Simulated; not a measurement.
# What HF and r²SCAN cost for C4H3NO3

C4H3NO3 (SMILES O=COc1ccno1) has 11 atoms, and is taken here as neutral and with spin multiplicity 1. A run at the r²SCAN-D4/def2-SVP level (127 basis functions) took 1.9 s, on 2 threads of an Intel Xeon at 2.7 GHz. Every run below took under ten seconds.

Neighbour distances include: N–O 1.35 Å, C–O 1.19 to 1.36 Å, C–N 1.30 Å, C–C 1.37 to 1.41 Å. Single points, run with an electronic-structure code. Each run used 2 threads of an Intel Xeon at 2.7 GHz.

| Method | Basis | Energy (hartree) | Wall time | Notes |
| --- | --- | --- | --- | --- |
| r²SCAN-D4 | def2-SVP (127 functions) | −434.03947 | 1.9 s | no search from other starts |
| HF | STO-3G (43 functions) | −426.56620 | 0.33 s |  |

No ratio is drawn from the two times, since the runs differ in settings.

The r²SCAN-D4/def2-SVP run was launched with `dft run input.yaml --threads 2 --pin off --max-ram 4350MiB --events-out events.jsonl --progress --plain --runs-dir runs`.

Times are wall-clock times, each measured once on a host shared with other jobs, which makes it rough. The program was a development build of December 2026, and later builds may differ in speed. Unless noted, its times include a search for a lower state from other starts. The results hold for the settings shown, and need not be converged.
